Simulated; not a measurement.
# What r²SCAN and CCSD(T) cost for B3SiN4H9

B3SiN4H9 (SMILES NB1NBN([SiH3])BN1) has 17 atoms, and is taken here as neutral and with spin multiplicity 1. A run at the CCSD(T)/def2-SVP level (161 basis functions) needed 3.7 min, on 2 threads of an AMD EPYC (Zen 3). Every run below took under five minutes.

Neighbour distances include: Si–N 1.77 Å, B–N 1.42 to 1.45 Å, Si–H 1.50 to 1.51 Å, N–H 1.02 Å. Single points, computed with an electronic-structure code. Each one ran with 2 threads of an AMD EPYC (Zen 3).

| Method | Basis | Energy (hartree) | Correlation energy (hartree) | Wall time | Notes |
| --- | --- | --- | --- | --- | --- |
| MP2 | def2-TZVPP (385 functions) | −587.71465 | −1.23747 | 59 s | 12 frozen orbitals |
| CCSD(T) | def2-SVP (161 functions) | −587.14610 | −1.10587 | 3.7 min | 12 frozen orbitals |

No cost ratio is given, since the runs differ in settings.

Another geometry was used too. Neighbour distances include: Si–N 1.74 Å, B–N 1.41 to 1.44 Å, Si–H 1.46 to 1.47 Å, N–H 1.00 to 1.01 Å. Single point, computed with an electronic-structure code. Settings: def2-SVP (161 functions); no search from other starts. r²SCAN-D4 took 9.0 s on 2 threads of an AMD EPYC (Zen 3). Result: energy −588.26414 hartree, HOMO–LUMO gap 5.94 eV.

The CCSD(T)/def2-SVP run was launched with `dft run input.yaml --threads 2 --pin off --max-ram 5220MiB --events-out events.jsonl --progress --plain --runs-dir runs`.

Times are wall-clock times, each measured once on a host shared with other jobs, which makes it rough. The times of the program are those of a development build of December 2026. Unless noted, its times include a search for a lower state from other starts. Results belong to these settings; their convergence is not shown here.
